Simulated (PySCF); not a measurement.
# What BLYP and PBE0 cost for TlSi3H9

TlSi3H9 has 13 atoms, and is taken here as neutral and with spin multiplicity 1. A run at the PBE0 level (125 basis functions) took 8.7 s in PySCF, on 2 threads of an Arm Neoverse V1, building on an earlier run. Every run below took under a minute.

Neighbour distances: Tl–Si 2.65 Å, Si–H 1.51 Å. Single points with forces, run with PySCF 2.14.0. Settings: Tl def2-SVP with ECP60, Si def2-SVP, H def2-SVP (125 functions); density fitting; started from an earlier run. Each run used 2 threads of an Arm Neoverse V1.
- BLYP: 8.5 s; energy −1046.02257 hartree, HOMO–LUMO gap 2.82 eV, dipole 0.14 D
- BP86: 8.0 s; energy −1046.32491 hartree, HOMO–LUMO gap 2.94 eV, dipole 0.13 D
- PBE0: 8.7 s; energy −1045.71413 hartree, HOMO–LUMO gap 4.52 eV, dipole 0.16 D
- TPSSh: 14 s; energy −1046.11599 hartree, HOMO–LUMO gap 3.73 eV, dipole 0.16 D

No ratio to BLYP is drawn for PBE0 or TPSSh, because of a start from an earlier run.

The PBE0 run was launched with `OMP_NUM_THREADS=2 python run.py`.

Times are wall-clock times, each measured once on a host shared with other jobs, which makes it rough. The results hold for the settings shown, and need not be converged.
